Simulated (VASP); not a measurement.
What LDA and r²SCAN cost for Lu3AlN

The system is a crystal of composition Lu3AlN. A relaxation of cell and atoms at the r²SCAN level (5 atoms, 4×4×4 k mesh) finished in 33 min in VASP, with 1 MPI rank on an AMD EPYC (Zen 5).

Starting cell: 5 atoms, space group Pm-3m, edges of 4.483 Å, angles of 90°, 18.02 Å³ per atom. Relaxations of cell and atoms, computed with VASP 6.6.1. Settings: a 4×4×4 k mesh; no spin polarisation. Each run used 1 MPI rank on an AMD EPYC (Zen 5).

Method  Basis                    Relaxed volume (Å³/atom)  Gap (eV)  Wall time
LDA     PAW (Al, Lu, N), 600 eV  18.72                     none      2.3 min
r²SCAN  PAW (Al, Lu, N), 660 eV  19.76                     none      33 min

No ratio is drawn from the two times, since the runs differ in settings. The time of r²SCAN includes a first relaxation with PBE, which took 13 min.

Each step of the r²SCAN run was launched with:
    mpirun -np 1 vasp_std > vasp.out

Times are wall-clock times, each measured once on a shared host, where other jobs can slow it. Results belong to these settings; their convergence is not shown here.
